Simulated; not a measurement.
# The cost of calculations on GaSiH3SO

GaSiH3SO has 7 atoms, and is taken here with a charge of +1 and with spin multiplicity 2. A run at the CAM-B3LYP/def2-TZVPP level (205 basis functions) finished in 30 s, on 2 threads of an Arm Neoverse V1. Every run below took under five minutes.

Neighbour distances include: Ga–S 2.20 Å, Ga–Si 2.60 Å, Ga–O 1.83 Å, Si–S 2.17 Å. Single point with forces, run with an electronic-structure code. Settings: def2-TZVPP (205 functions); unrestricted. CAM-B3LYP took 30 s on 2 threads of an Arm Neoverse V1. Result: energy −2689.49675 hartree.

Another geometry was used too. Neighbour distances include: Ga–S 2.22 Å, Ga–Si 2.58 Å, Ga–O 1.76 Å, Si–S 2.14 Å. The geometry need not be a minimum. Single point, computed with an electronic-structure code. Settings: aug-pcseg-2 (274 functions); unrestricted. r²SCAN-D3(BJ)-ATM took 71 s on 2 threads of an Arm Neoverse V1. Result: energy −2689.33804 hartree.

The CAM-B3LYP/def2-TZVPP run was launched with `dft run in.yaml --threads 2 --pin off --events-out ev --progress --plain --max-ram 4352MiB`.

Each time is the wall time of a single run on a host shared with other jobs, which makes it rough. The times of the program are those of a development build of December 2026. Unless noted, its times include a search for a lower state from other starts. The results hold for the settings shown, and need not be converged.
